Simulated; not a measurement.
CPS at 3 levels of theory: results, times and hardware

CPS has 3 atoms, and is taken here with a charge of +1 and with spin multiplicity 1. A run at the CCSD(T)/def2-TZVPP level (115 basis functions) needed 53 s, on 1 thread of an Intel Xeon at 2.5 GHz (Skylake/Cascade Lake). Every run below took under a minute.

Neighbour distances: C–S 1.55 Å, C–P 1.66 Å. Single points, run with an electronic-structure code. Hardware for each run: 1 thread of an Intel Xeon at 2.5 GHz (Skylake/Cascade Lake).

Method   Basis                       Energy (hartree)  Correlation energy (hartree)  HOMO–LUMO gap (eV)  Wall time  Notes
PBE0     def2-TZVPD (126 functions)  −776.94840        –                             1.35                9.6 s      also forces
CCSD(T)  def2-TZVPP (115 functions)  −776.25948        −0.48315                      –                   53 s       11 frozen orbitals

No cost ratio is given, since the runs differ in settings.

Another geometry was used too. Neighbour distances: C–S 1.56 Å, C–P 1.63 Å. Single point, computed with an electronic-structure code. Settings: def2-SVP (50 functions); no search from other starts. r²SCAN-D4 took 9.4 s on 1 thread of an Intel Xeon at 2.5 GHz (Skylake/Cascade Lake). Result: energy −776.89096 hartree.

The CCSD(T)/def2-TZVPP run was launched with:
    dft run input.yaml --threads 1 --pin off --max-ram 2610MiB --events-out events.jsonl --progress --plain --runs-dir runs

Each time is the wall time of a single run on a shared host, where other jobs can slow it. The times of the program are those of a development build of December 2026. Unless noted, its times include a search for a lower state from other starts. Results belong to these settings; their convergence is not shown here.
